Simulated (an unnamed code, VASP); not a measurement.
InAs: results and run times by method

The system is a periodic cell of composition InAs. A run at the HSE06 level (64 atoms, 1×1×1 k mesh) finished in 73 s in the unnamed code, on one NVIDIA GB300 GPU and 8 threads of an Arm Neoverse V2.

Cell: 64 atoms, space group F-43m, edges of 12.175 Å, angles of 90°, 28.20 Å³ per atom. Single points with forces, populations and analysis of states, run with the unnamed code. Settings: a 1×1×1 k mesh; no spin polarisation. Hardware for each run: one NVIDIA GB300 GPU and 8 threads of an Arm Neoverse V2.

Method  Basis        Gap (eV)  Wall time  Notes
PBEsol  PAW, 420 eV  none      5.3 s      also stress
r²SCAN  PAW, 500 eV  0.13      6.9 s
HSE06   PAW, 420 eV  0.47      73 s

No ratio to PBEsol is drawn for r²SCAN or HSE06, since the runs differ in settings. HSE06 gives a gap of 0.47 eV where PBEsol gives none.

The cell is the same as above. Single points, run with VASP 6.6.1. Settings: a 1×1×1 k mesh; no spin polarisation.

Method  Basis                   Gap (eV)  Pressure (GPa)  Hardware                                                Notes
PBEsol  PAW (As, In_d), 500 eV  none      1.0             1 MPI rank, Intel Xeon (Emerald Rapids)
r²SCAN  PAW (As, In_d), 550 eV  –         1.0             1 MPI rank, Intel Xeon
HSE06   PAW (As, In_d), 400 eV  –         0.6             4 MPI ranks, Intel Xeon Platinum 8259CL (Cascade Lake)  PRECFOCK = Fast; also fields on a grid

The HSE06 (unnamed code) run was launched with:
    dft run in.yaml --threads 8 --pin off --max-ram 118750MiB --runs-dir r --events-out ev --progress --plain --backend cuda --devices 0,

Each time is the wall time of a single run on a host shared with other jobs, which makes it rough. Other jobs may have used the GPU too. The unnamed code was a development build of December 2026, and later builds may differ in speed. Gaps are read on the k mesh, which can miss the band edges. The 1×1×1 mesh is coarse, and a denser one would cost more. The results hold for the settings shown, and need not be converged.
